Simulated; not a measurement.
# The cost of calculations on Mg2Cl2

Mg2Cl2 has 4 atoms, and is taken here with a charge of +1 and with spin multiplicity 4, which need not be its ground state. A geometry optimisation at the PBE0-D4/def2-TZVP level (138 basis functions) needed 23 s, on 4 threads of an Arm Neoverse V1.

Neighbour distances at the start: Mg–Cl 2.34 Å, Mg–Mg 3.23 Å. Geometry optimisation, computed with an electronic-structure code. Settings: def2-TZVP (138 functions); unrestricted; no search from other starts. PBE0-D4 took 23 s on 4 threads of an Arm Neoverse V1. Result: energy −1319.85173 hartree.

The geometry is the same as at the start above. Single point with forces, run with an electronic-structure code. Settings: pcseg-2 (106 functions); unrestricted; no search from other starts. PBEsol took 2.5 s on 4 threads of an Arm Neoverse V1. Result: energy −1317.48602 hartree.

The PBE0-D4/def2-TZVP run was launched with `dft run in.yaml --threads 4 --pin off --events-out ev --progress --plain --max-ram 3916MiB`.

Times are wall-clock times, each measured once on a host shared with other jobs, which makes it rough. The times of the program are those of a development build of December 2026. Results belong to these settings; their convergence is not shown here.
